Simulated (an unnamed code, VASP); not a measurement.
# Al7N: results and run times by method

The system is a crystal of composition Al7N. A run at the r²SCAN level (8 atoms, 6×6×6 k mesh) needed 5.3 min in VASP, with 1 MPI rank on an Intel Xeon (Emerald Rapids).

Starting cell: 8 atoms, space group R-3, edges of 4.919 Å, angles of 99.3°, 14.21 Å³ per atom. Relaxation of cell and atoms, computed with the unnamed code. Settings: plane waves to 420 eV with PAW; a 4×4×4 k mesh; no spin polarisation; PBE. Result: relaxed volume 14.90 Å³/atom, no gap.

Another cell: 8 atoms, space group R-3, edges of 4.992 Å, angles of 98.9°, 14.93 Å³ per atom. Single point with forces, stress and fields on a grid, run with VASP 6.6.1. Settings: plane waves to 660 eV with PAW (Al, N); a 6×6×6 k mesh; no spin polarisation. r²SCAN took 5.3 min with 1 MPI rank on an Intel Xeon (Emerald Rapids). Result: no gap, pressure −3.9 GPa, largest force 0.172 eV/Å.

The time of r²SCAN includes a first step with PBE, which took 90 s.

Each step of the r²SCAN run was launched with `mpirun -np 1 vasp_std > vasp.out`.

Times are wall-clock times, each measured once on a host shared with other jobs, which makes it rough. The unnamed code was a development build of December 2026. Results belong to these settings; their convergence is not shown here.
